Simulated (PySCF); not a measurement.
# What revPBE and HSE06 cost for B4N3H7

B4N3H7 (SMILES BN1BNBNB1) has 14 atoms, and is taken here as neutral and with spin multiplicity 1. An NMR calculation at the HSE06/pcSseg-1 level (154 basis functions) finished in 44 s in PySCF, on 1 thread of an Arm Neoverse N1. Every run below took under a minute.

Neighbour distances: B–N 1.41 to 1.44 Å, N–H 1.01 Å, B–H 1.17 Å. NMR calculations, run with PySCF 2.14.0 (with in-house routines). Settings: pcSseg-1 (154 functions); density fitting.
- revPBE: 21 s on 1 thread of an Arm Neoverse V2; mean H shielding 26.02 ppm, HOMO–LUMO gap 5.38 eV
- HSE06 (also field gradients): 44 s on 1 thread of an Arm Neoverse N1; mean H shielding 26.07 ppm, HOMO–LUMO gap 6.81 eV
- PBE0 (also field gradients): 15 s on 1 thread of an Arm Neoverse V2; mean H shielding 26.04 ppm, HOMO–LUMO gap 7.59 eV

No ratio to revPBE is drawn for HSE06 or PBE0, since the runs differ in hardware or settings.

Each time is the wall time of a single run on a host shared with other jobs, which makes it rough. The results hold for the settings shown, and need not be converged.
